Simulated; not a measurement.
# The cost of calculations on KGeSiH3

KGeSiH3 has 6 atoms, and is taken here as neutral and with spin multiplicity 1. A run at the r²SCAN-D4/def2-SVP level (89 basis functions) needed 6.4 s, on 2 threads of an Intel Xeon at 2.5 GHz (Skylake/Cascade Lake). Every run below took under ten seconds.

Neighbour distances: K–Ge 3.50 Å, Ge–Si 2.46 Å, K–Si 3.24 Å, K–H 1.79 Å. No bond of normal length joins KGeSiH, H and H, which come within 2.15 Å. Single points, run with an electronic-structure code. Each one ran with 2 threads of an Intel Xeon at 2.5 GHz (Skylake/Cascade Lake).
- r²SCAN-D4 (def2-SVP, 89 functions; no search from other starts): 6.4 s; energy −2967.52187 hartree
- HF (STO-3G, 43 functions): 2.7 s; energy −2931.75630 hartree

No ratio is drawn from the two times, since the runs differ in settings. A busy host probably lengthened the run of HF/STO-3G.

The r²SCAN-D4/def2-SVP run was launched with `dft run input.yaml --threads 2 --pin off --max-ram 4350MiB --events-out events.jsonl --progress --plain --runs-dir runs`.

Each time is the wall time of a single run on a host shared with other jobs, which makes it rough. The times of the program are those of a development build of December 2026. Unless noted, its times include a search for a lower state from other starts. The results hold for the settings shown, and need not be converged.
